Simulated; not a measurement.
# SiHF2: results and run times by method

SiHF2 has 4 atoms, and is taken here with a charge of −1 and with spin multiplicity 1. A run at the CCSD(T)/def2-TZVPPD level (145 basis functions) finished in 11 s, on 2 threads of an Arm Neoverse V2.

Neighbour distances: Si–F 1.63 Å. No bond of normal length joins SiF2 and H, which come within 19.85 Å. Single points, run with an electronic-structure code. Settings: def2-TZVPPD (145 functions). Each run used 2 threads of an Arm Neoverse V2.
- PBE-D4: 0.95 s; energy −489.59160 hartree
- r²SCAN-D4: 2.0 s; energy −489.81042 hartree
- B3LYP-D4: 1.5 s; energy −489.94370 hartree
- PBE0-D4: 1.3 s; energy −489.59032 hartree, HOMO–LUMO gap 0.17 eV
- ωB97M-V: 8.5 s; energy −489.81922 hartree
- CCSD(T) (7 frozen orbitals): 11 s; energy −489.14177 hartree, correlation energy −0.66541 hartree

With matching settings and hardware, ωB97M-V took about 4.2 times as long as r²SCAN-D4, and CCSD(T) about 5.4 times.

The CCSD(T) run was launched with `dft run in.yaml --threads 2 --pin off --events-out ev --progress --plain --max-ram 4352MiB`.

Each time is the wall time of a single run on a host shared with other jobs, which makes it rough. The program was a development build of December 2026, and later builds may differ in speed. Unless noted, its times include a search for a lower state from other starts. Results belong to these settings; their convergence is not shown here.
